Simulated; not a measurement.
COTa at 11 levels of theory: results, times and hardware

COTa has 3 atoms, and is taken here with a charge of +1 and with spin multiplicity 5, which need not be its ground state. A run at the CCSDT(Q)/def2-SVP level (60 basis functions) took 16 s, on one NVIDIA H100 GPU and 2 threads of an AMD EPYC 7R13 (Zen 3). Every run below took under a minute.

Neighbour distances: Ta–O 1.85 Å, C–O 1.25 Å. Single points, run with an electronic-structure code. Settings: def2-SVP (60 functions); unrestricted; core potential.

Method    Energy (hartree)  Correlation energy (hartree)  Wall time  Hardware                                            Notes
BLYP      −169.76616        –                             7.5 s      1 thread, AMD EPYC 7R13 (Zen 3)
PBE       −169.69939        –                             8.0 s      1 thread, AMD EPYC 7R13 (Zen 3)
r²SCAN    −169.76581        –                             20 s       1 thread, AMD EPYC 7R13 (Zen 3)                     also forces
HF        −168.66220        –                             2.7 s      1 thread, AMD EPYC 7R13 (Zen 3)
B3LYP     −169.80557        –                             4.2 s      1 thread, AMD EPYC 7R13 (Zen 3)
PBE0      −169.65110        –                             3.4 s      1 thread, AMD EPYC 7R13 (Zen 3)                     also forces
ωB97M-V   −169.66504        –                             15 s       1 thread, AMD EPYC 7R13 (Zen 3)                     also forces
B2PLYP    −169.49742        –                             8.0 s      1 thread, AMD EPYC 7R13 (Zen 3)                     6 frozen orbitals
RPA@PBE   −169.18175        −0.56651                      10 s       1 thread, AMD EPYC 7R13 (Zen 3)                     6 frozen orbitals
CCSD(T)   −169.02026        −0.35806                      36 s       1 thread, AMD EPYC 7R13 (Zen 3)                     6 frozen orbitals; also forces
CCSDT(Q)  −169.02317        −0.36097                      16 s       1 × NVIDIA H100 + 2 threads, AMD EPYC 7R13 (Zen 3)  6 frozen orbitals

No ratio to PBE is drawn for the higher levels, because of different hardware or settings or searches for a lower state. CCSDT(Q) lies 2.91 millihartree below CCSD(T).

The CCSDT(Q) run was launched with:
    dft run in.yaml --threads 2 --pin off --events-out ev --progress --plain --max-ram 24576MiB --backend cuda --devices 0, --max-vram 18GiB

Times are wall-clock times, each measured once on a shared host, where other jobs can slow it. Other jobs may have used the GPU too. The times of the program are those of a development build of December 2026. Unless noted, its times include a search for a lower state from other starts. The results hold for the settings shown, and need not be converged.
